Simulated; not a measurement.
# Timings for CH3FGa: r²SCAN and PBE0

CH3FGa (SMILES [CH3][Ga+][F]) has 6 atoms, and is taken here with a charge of +1 and with spin multiplicity 3, which need not be its ground state. A run at the PBE0/def2-TZVPD level (158 basis functions) needed 14 s, on 1 thread of an Arm Neoverse V1. Every run below took under a minute.

Neighbour distances: Ga–F 1.71 Å, Ga–C 1.92 Å, C–H 1.10 Å. Single point, computed with an electronic-structure code. Settings: def2-TZVPD (158 functions); unrestricted. PBE0 took 14 s on 1 thread of an Arm Neoverse V1. Result: energy −2063.79608 hartree.

Another geometry was used too. Neighbour distances: Ga–F 1.72 Å, Ga–C 2.08 Å, C–H 1.09 to 1.10 Å. Single point, run with an electronic-structure code. Settings: def2-SVP (75 functions); unrestricted; no search from other starts. r²SCAN-D4 took 3.3 s on 1 thread of an Arm Neoverse V1. Result: energy −2063.72977 hartree.

The PBE0/def2-TZVPD run was launched with `dft run input.yaml --threads 1 --pin off --max-ram 2610MiB --events-out events.jsonl --progress --plain --runs-dir runs`.

Each time is the wall time of a single run on a host shared with other jobs, which makes it rough. The times of the program are those of a development build of December 2026. Unless noted, its times include a search for a lower state from other starts. The results hold for the settings shown, and need not be converged.
